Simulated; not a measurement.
Timings for C2H2Na: PBE, CCSD(T) and more

C2H2Na has 5 atoms, and is taken here with a charge of +1 and with spin multiplicity 1. A run at the CCSD(T)/def2-TZVPPD level (143 basis functions) took 9.5 s, on 2 threads of an Arm Neoverse V2. Every run below took under ten seconds.

Neighbour distances: Na–C 2.67 Å, C–C 1.20 Å, C–H 1.07 Å. Single points, run with an electronic-structure code. Hardware for each run: 2 threads of an Arm Neoverse V2.

Method     Basis                        Energy (hartree)  Correlation energy (hartree)  HOMO–LUMO gap (eV)  Wall time  Notes
PBE-D4     def2-TZVPPD (143 functions)  −239.24198        –                             –                   1.1 s
revPBE-D4  def2-TZVPPD (143 functions)  −239.40984        –                             –                   1.1 s
B97M-V     def2-TZVPPD (143 functions)  −239.42730        –                             –                   4.8 s
r²SCAN-D4  def2-TZVPPD (143 functions)  −239.38625        –                             –                   2.0 s
HF         STO-3G (21 functions)        −235.66195        –                             –                   0.05 s
B3LYP-D4   def2-TZVPPD (143 functions)  −239.48410        –                             –                   1.9 s
HSE06-D4   def2-TZVPPD (143 functions)  −239.25377        –                             –                   1.4 s
PBE0-D4    def2-TZVPPD (143 functions)  −239.26345        –                             7.87                1.2 s
B2PLYP     def2-TZVPPD (143 functions)  −239.33108        –                             –                   2.2 s      3 frozen orbitals
MP2        def2-QZVPPD (250 functions)  −239.06677        −0.51319                      –                   4.0 s      3 frozen orbitals
CCSD(T)    def2-TZVPPD (143 functions)  −239.04846        −0.50498                      –                   9.5 s      3 frozen orbitals

On like hardware and at like settings, PBE0-D4/def2-TZVPPD took about 1.1 times as long as PBE-D4/def2-TZVPPD, B2PLYP/def2-TZVPPD about 2.0 times and CCSD(T)/def2-TZVPPD about 8.6 times. No ratio to PBE-D4/def2-TZVPPD is drawn for MP2/def2-QZVPPD, since the runs differ in settings.

The CCSD(T)/def2-TZVPPD run was launched with:
    dft run in.yaml --threads 2 --pin off --events-out ev --progress --plain --max-ram 5222MiB

Each time is the wall time of a single run on a shared host, where other jobs can slow it. The times of the program are those of a development build of December 2026. Unless noted, its times include a search for a lower state from other starts. The results hold for the settings shown, and need not be converged.
